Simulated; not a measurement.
How long does CCSD(T) take for B2Sb2?

B2Sb2 has 4 atoms, and is taken here as neutral and with spin multiplicity 3, which need not be its ground state. A run at the CCSD(T)/def2-TZVPP level (162 basis functions) needed 3.2 min, on 4 threads of an Arm Neoverse V2, building on an earlier run. Every run below took under five minutes.

Neighbour distances: Sb–Sb 2.96 Å, B–Sb 2.14 to 2.38 Å, B–B 1.59 Å. Single points, run with an electronic-structure code. Settings: unrestricted; no search from other starts; core potential; started from an earlier run. Each run used 4 threads of an Arm Neoverse V2.

Method     Basis                       Energy (hartree)  Correlation energy (hartree)  Wall time  Notes
PBE-D4     def2-TZVP (162 functions)   −530.05844        –                             2.4 s
r²SCAN-D4  def2-TZVP (162 functions)   −530.29380        –                             7.5 s
HSE06-D4   def2-TZVP (162 functions)   −530.07392        –                             3.8 s
PBE0-D4    def2-TZVP (162 functions)   −530.08003        –                             3.4 s
B2PLYP     def2-TZVP (162 functions)   −529.66334        –                             6.5 s      10 frozen orbitals
MP2        def2-TZVP (162 functions)   −528.63616        −0.81595                      3.3 s      10 frozen orbitals
CCSD(T)    def2-TZVPP (162 functions)  −528.67360        −0.85339                      3.2 min    10 frozen orbitals

No ratio to PBE-D4/def2-TZVP is drawn for the higher levels, because of different settings or a start from an earlier run. ⟨S²⟩ of the unrestricted determinant reaches 2.55, against 2.00 for a pure spin state. The T1 diagnostic reaches 0.048, so coupled cluster is less dependable here than usual.

The CCSD(T)/def2-TZVPP run was launched with:
    dft run in.yaml --threads 4 --pin off --events-out ev --progress --plain --max-ram 4787MiB

Each time is the wall time of a single run on a host shared with other jobs, which makes it rough. The times of the program are those of a development build of December 2026. The results hold for the settings shown, and need not be converged.
